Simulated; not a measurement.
# Sn3P: results and run times by method

The system is a crystal of composition Sn3P. A run at the r²SCAN level (4 atoms, 12×12×12 k mesh) finished in 32 s, on 1 thread of an Intel Xeon 6975P-C (Granite Rapids).

Cell: 4 atoms, space group R-3m, edges of 7.922 Å, angles of 29°, 25.88 Å³ per atom. Single points with forces and stress, computed with an electronic-structure code. Settings: a 12×12×12 k mesh; no spin polarisation. Hardware for each run: 1 thread of an Intel Xeon 6975P-C (Granite Rapids).

| Method | Basis | Gap (eV) | Pressure (GPa) | Largest force (eV/Å) | Wall time | Notes |
| --- | --- | --- | --- | --- | --- | --- |
| PBE | PAW, 420 eV | none | 0.0 | 0.002 | 60 s | also bands on a path, DOS, Bader charges, populations and fields on a grid |
| r²SCAN | PAW, 500 eV | none | −1.5 | 0.079 | 32 s |  |

No cost ratio is given, since the runs differ in settings.

The r²SCAN run was launched with `dft run input.yaml --threads 1 --pin off --max-ram 2560MiB --backend cpu --events-out ev --progress --plain --runs-dir out`.

Each time is the wall time of a single run on a host shared with other jobs, which makes it rough. The program was a development build of December 2026, and later builds may differ in speed. The results hold for the settings shown, and need not be converged.
